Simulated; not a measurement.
# What HF and r²SCAN cost for CH3BCu

CH3BCu (SMILES [BH+][Cu-][CH2+]) has 6 atoms, and is taken here with a charge of +1 and with spin multiplicity 1. A run at the r²SCAN-D4/def2-SVP level (74 basis functions) finished in 1.5 s, on 2 threads of an Arm Neoverse V1. Every run below took under ten seconds.

Neighbour distances: Cu–C 1.93 Å, Cu–B 2.01 Å, C–H 1.10 Å, B–H 1.17 Å. Single points, computed with an electronic-structure code. Each run used 2 threads of an Arm Neoverse V1.
- r²SCAN-D4 (def2-SVP, 74 functions; no search from other starts): 1.5 s; energy −1704.48805 hartree
- HF (STO-3G, 31 functions): 0.87 s; energy −1683.49120 hartree

No ratio is drawn from the two times, since the runs differ in settings.

The r²SCAN-D4/def2-SVP run was launched with `dft run input.yaml --threads 2 --pin off --max-ram 4350MiB --events-out events.jsonl --progress --plain --runs-dir runs`.

Each time is the wall time of a single run on a host shared with other jobs, which makes it rough. The times of the program are those of a development build of December 2026. Unless noted, its times include a search for a lower state from other starts. Results belong to these settings; their convergence is not shown here.
